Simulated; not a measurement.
# How long does r²SCAN take for C4H5Cl?

C4H5Cl (SMILES ClC1C2CC12) has 10 atoms, and is taken here as neutral and with spin multiplicity 1. A run at the r²SCAN-D4/def2-SVP level (99 basis functions) finished in 1.5 s, on 2 threads of an Intel Xeon at 2.7 GHz. Every run below took under ten seconds.

Neighbour distances: C–Cl 1.78 Å, C–C 1.48 to 1.50 Å, C–H 1.07 to 1.08 Å. Single points, run with an electronic-structure code. Each one ran with 2 threads of an Intel Xeon at 2.7 GHz.

| Method | Basis | Energy (hartree) | Wall time | Notes |
| --- | --- | --- | --- | --- |
| r²SCAN-D4 | def2-SVP (99 functions) | −615.17244 | 1.5 s | no search from other starts |
| HF | STO-3G (34 functions) | −607.00588 | 0.19 s |  |

No ratio is drawn from the two times, since the runs differ in settings.

The r²SCAN-D4/def2-SVP run was launched with `dft run input.yaml --threads 2 --pin off --max-ram 4350MiB --events-out events.jsonl --progress --plain --runs-dir runs`.

Each time is the wall time of a single run on a shared host, where other jobs can slow it. The program was a development build of December 2026, and later builds may differ in speed. Unless noted, its times include a search for a lower state from other starts. The results hold for the settings shown, and need not be converged.
